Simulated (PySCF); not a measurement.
# C4H5O3: results and run times by method

C4H5O3 (SMILES C#CCC([O-])(O)O) has 12 atoms, and is taken here with a charge of −1 and with spin multiplicity 1. An NMR calculation at the PBE0/pcSseg-1 level (144 basis functions) needed 11 s in PySCF, on 1 thread of an Arm Neoverse V1. Every run below took under a minute.

Neighbour distances: C–O 1.28 to 1.46 Å, C–C 1.22 to 1.57 Å, O–H 0.96 Å, C–H 1.07 to 1.10 Å. NMR calculation, computed with PySCF 2.14.0 (with in-house routines). Settings: pcSseg-1 (144 functions); density fitting. PBE0 took 11 s on 1 thread of an Arm Neoverse V1. Result: mean C shielding 106.6 ppm, mean H shielding 30.01 ppm, HOMO–LUMO gap 6.33 eV.

The geometry is the same as above. Single point, computed with PySCF 2.14.0 (with in-house routines). Settings: ma-def2-TZVP (275 functions); density fitting. ωB97X-D3(BJ) took 17 s on 1 thread of an Arm Neoverse V1. Result: energy −381.34342 hartree, HOMO–LUMO gap 7.55 eV.

Times are wall-clock times, each measured once on a host shared with other jobs, which makes it rough. The results hold for the settings shown, and need not be converged.
